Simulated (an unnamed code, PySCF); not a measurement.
C2H3O2: results and run times by method

C2H3O2 (SMILES [CH2]OC=O) has 7 atoms, and is taken here as neutral and with spin multiplicity 2. A run at the PBE0-D3(BJ)/jun-cc-pV(T+d)Z level (198 basis functions) needed 7.7 s in PySCF, on 1 thread of an AMD EPYC 7B13 (Zen 3).

Neighbour distances: C–O 1.19 to 1.35 Å, C–H 1.09 to 1.11 Å. Single points, run with PySCF 2.14.0 (with in-house routines). Settings: unrestricted; density fitting. Each one ran with 1 thread of an AMD EPYC 7B13 (Zen 3).

Method        Basis                            Energy (hartree)  Dipole (D)  Wall time
OPBE          def2-TZVP (142 functions)        −228.38161        1.74        8.1 s
TPSS-D3(BJ)   def2-TZVP (142 functions)        −228.53183        1.77        13 s
B3LYP-D3(BJ)  def2-TZVP (142 functions)        −228.50234        1.77        4.5 s
PBE0-D3(BJ)   def2-TZVP (142 functions)        −228.24182        1.77        4.4 s
PBE0-D3(BJ)   jun-cc-pV(T+d)Z (198 functions)  −228.23567        1.78        7.7 s

On like hardware and at like settings, PBE0-D3(BJ)/def2-TZVP took about 0.55 times as long as OPBE/def2-TZVP. A ratio under one can come from fewer iterations or a quieter host. No ratio to OPBE/def2-TZVP is drawn for TPSS-D3(BJ)/def2-TZVP or PBE0-D3(BJ)/jun-cc-pV(T+d)Z, since the runs differ in settings.

Neighbour distances at the start: C–O 1.15 to 1.36 Å, C–H 1.09 to 1.16 Å. Geometry optimisations, computed with the unnamed code. Settings: unrestricted.

Method   Basis                  Energy (hartree)  Dipole (D)  Hardware
PBE-D4   6-31G* (66 functions)  −228.14399        1.62        1 thread, Intel Xeon at 2.5 GHz (Skylake/Cascade Lake)
PBE0-D4  STO-3G (23 functions)  −225.12693        0.82        1 thread, Intel Xeon Platinum 8488C (Sapphire Rapids)

The PBE0-D4/STO-3G run was launched with:
    dft run input.yaml --threads 1 --pin off --max-ram 2048MiB --backend cpu --events-out ev --progress --plain --runs-dir out

Times are wall-clock times, each measured once on a host shared with other jobs, which makes it rough. Results belong to these settings; their convergence is not shown here.
